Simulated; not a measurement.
# How long does r²SCAN take for C2H5BSi?

C2H5BSi has 9 atoms, and is taken here as neutral and with spin multiplicity 1. A run at the r²SCAN-D4/def2-SVP level (85 basis functions) needed 0.77 s, on 2 threads of an Intel Xeon Platinum 8488C (Sapphire Rapids).

Neighbour distances include: B–Si 1.89 Å, C–C 1.30 Å, B–C 1.43 Å, Si–H 1.48 Å. Single points, run with an electronic-structure code. Each run used 2 threads of an Intel Xeon Platinum 8488C (Sapphire Rapids).
- r²SCAN-D4 (def2-SVP, 85 functions; no search from other starts): 0.77 s; energy −393.18339 hartree
- HF (STO-3G, 29 functions): 0.10 s; energy −387.51591 hartree

No cost ratio is given, since the runs differ in settings.

The r²SCAN-D4/def2-SVP run was launched with `dft run input.yaml --threads 2 --pin off --max-ram 4350MiB --events-out events.jsonl --progress --plain --runs-dir runs`.

Each time is the wall time of a single run on a shared host, where other jobs can slow it. The program was a development build of December 2026, and later builds may differ in speed. Unless noted, its times include a search for a lower state from other starts. Results belong to these settings; their convergence is not shown here.
